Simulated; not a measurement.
WNH8O: results and run times by method

WNH8O has 11 atoms, and is taken here as neutral and with spin multiplicity 2. A geometry optimisation at the B3LYP-D4/def2-SVP level (100 basis functions) took 12 s, on 4 threads of an Arm Neoverse V2. Every run below took under a minute.

Neighbour distances at the start include: W–O 1.87 Å, W–N 2.37 Å, W–H 1.70 to 1.72 Å, O–H 0.96 Å. Geometry optimisation, run with an electronic-structure code. Settings: def2-SVP (100 functions); unrestricted; core potential. B3LYP-D4 took 12 s on 4 threads of an Arm Neoverse V2. Result: energy −201.79618 hartree, dipole 1.95 D.

Neighbour distances at the start include: W–O 1.89 Å, W–N 2.51 Å, W–H 1.70 to 1.72 Å, O–H 0.94 Å. Geometry optimisation, run with an electronic-structure code. Settings: def2-SVP (100 functions); unrestricted; core potential. HF took 20 s on 2 threads of an Arm Neoverse V1. Result: energy −200.19427 hartree, dipole 6.85 D.

The B3LYP-D4 run was launched with:
    dft run input.yaml --threads 4 --pin off --max-ram 5120MiB --backend cpu --events-out ev --progress --plain --runs-dir out

Each time is the wall time of a single run on a host shared with other jobs, which makes it rough. The times of the program are those of a development build of December 2026. Unless noted, its times include a search for a lower state from other starts. The results hold for the settings shown, and need not be converged.
